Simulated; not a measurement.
# TiHCl: results and run times by method

TiHCl has 3 atoms, and is taken here as neutral and with spin multiplicity 5, which need not be its ground state. A run at the CCSDT(Q)/def2-SVP level (54 basis functions) finished in 1.7 min, on 1 thread of an Arm Neoverse V1. Every run below took under five minutes.

Neighbour distances: Ti–Cl 2.25 Å, Ti–H 1.81 Å. Single points, computed with an electronic-structure code. Settings: def2-SVP (54 functions); unrestricted. Each one ran with 1 thread of an Arm Neoverse V1.

| Method | Energy (hartree) | Correlation energy (hartree) | Dipole (D) | Wall time | Notes |
| --- | --- | --- | --- | --- | --- |
| BLYP | −1309.89698 | – | – | 31 s |  |
| PBE | −1309.46193 | – | – | 33 s |  |
| r²SCAN | −1309.83024 | – | 4.44 | 77 s | also forces |
| HF | −1308.19444 | – | – | 4.8 s |  |
| B3LYP | −1309.91266 | – | – | 19 s |  |
| BHLYP | −1309.85946 | – | – | 17 s |  |
| ωB97M-V | −1309.78914 | – | 5.55 | 64 s | also forces |
| B2PLYP | −1309.46970 | – | – | 16 s | 14 frozen orbitals |
| MP2 | −1308.36087 | −0.16649 | – | 7.0 s | 14 frozen orbitals; density fitting |
| RPA@PBE | −1308.50449 | −0.35980 | – | 27 s | 14 frozen orbitals |
| CCSD(T) | −1308.38604 | −0.19160 | – | 39 s | 14 frozen orbitals; also forces |
| CCSDT(Q) | −1308.38752 | −0.19307 | – | 1.7 min | 14 frozen orbitals |

No ratio to PBE is drawn for the higher levels, because of different settings or searches for a lower state. CCSDT(Q) lies 1.48 millihartree below CCSD(T).

The CCSDT(Q) run was launched with `dft run in.yaml --threads 1 --pin off --events-out ev --progress --plain --max-ram 2393MiB`.

Times are wall-clock times, each measured once on a shared host, where other jobs can slow it. The program was a development build of December 2026, and later builds may differ in speed. Unless noted, its times include a search for a lower state from other starts. The results hold for the settings shown, and need not be converged.
